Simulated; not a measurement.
# Timings for Y15ScO24: PBEsol and HSE06

The system is a periodic cell of composition Y15ScO24. A run at the HSE06 level (80 atoms, 1×1×1 k mesh) needed 20 s, on one NVIDIA GB200 GPU and 8 threads of an Arm Neoverse V2. Every run below took under a minute.

Cell: 80 atoms, space group P1, edges of 10.498 Å, angles of 90°, 14.46 Å³ per atom. Single point with forces, populations and analysis of states, computed with an electronic-structure code. Settings: plane waves to 420 eV with PAW; a 1×1×1 k mesh; no spin polarisation. HSE06 took 20 s on one NVIDIA GB200 GPU and 8 threads of an Arm Neoverse V2. Result: gap 5.76 eV, largest force 0.066 eV/Å.

Starting cell: 80 atoms, space group P1, edges of 10.499 Å, angles of 90°, 14.46 Å³ per atom. Relaxation of the atoms and part of the cell, computed with an electronic-structure code. Further output: populations. Settings: plane waves to 420 eV with PAW; a 1×1×1 shifted k mesh; no spin polarisation; symmetry off. PBEsol took 5.7 s on one NVIDIA GB200 GPU and 8 threads of an Arm Neoverse V2. Result: relaxed volume 14.46 Å³/atom, gap 4.55 eV.

The HSE06 run was launched with `dft run in.yaml --threads 8 --pin off --max-ram 118750MiB --runs-dir r --events-out ev --progress --plain --backend cuda --devices 0, --max-vram 170GiB`.

Times are wall-clock times, each measured once on a shared host, where other jobs can slow it. Other jobs may have used the GPU too. The times of the program are those of a development build of December 2026. Gaps are read on the k mesh, which can miss the band edges. Results belong to these settings; their convergence is not shown here.
